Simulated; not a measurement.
InSi16 at 6 levels of theory: results, times and hardware

InSi16 has 17 atoms, and is taken here as neutral and with spin multiplicity 2. A run at the RPA@PBE/def2-SVP level (314 basis functions) took 6.0 s, on one NVIDIA H100 GPU and 2 threads of an AMD EPYC 7R13 (Zen 3), building on an earlier run. Every run below took under a minute.

Neighbour distances: In–Si 2.67 to 3.11 Å, Si–Si 2.27 to 2.75 Å. Single points, computed with an electronic-structure code. Settings: unrestricted; no search from other starts; core potential; started from an earlier run. Each run used one NVIDIA H100 GPU and 2 threads of an AMD EPYC 7R13 (Zen 3).

Method     Basis                      Energy (hartree)  Correlation energy (hartree)  Wall time  Notes
PBE-D4     def2-SVP (314 functions)   −4818.40918       –                             4.3 s
r²SCAN-D4  def2-TZVP (642 functions)  −4821.88294       –                             13 s       density fitting
PBE0-D4    def2-SVP (314 functions)   −4818.75609       –                             4.7 s
ωB97M-V    def2-TZVP (642 functions)  −4821.80016       –                             17 s       density fitting
MP2        def2-SVP (314 functions)   −4812.07354       −1.76613                      4.3 s      84 frozen orbitals
RPA@PBE    def2-SVP (314 functions)   −4812.82581       −2.68437                      6.0 s      84 frozen orbitals

No ratio to PBE-D4/def2-SVP is drawn for the higher levels, because of different settings or a start from an earlier run. ⟨S²⟩ of the unrestricted determinant reaches 1.28, against 0.75 for a pure spin state.

The RPA@PBE/def2-SVP run was launched with:
    dft run in.yaml --threads 2 --pin off --events-out ev --progress --plain --max-ram 22528MiB --backend cuda --devices 0, --max-vram 18GiB

Times are wall-clock times, each measured once on a host shared with other jobs, which makes it rough. Other jobs may have used the GPU too. The program was a development build of December 2026, and later builds may differ in speed. Results belong to these settings; their convergence is not shown here.
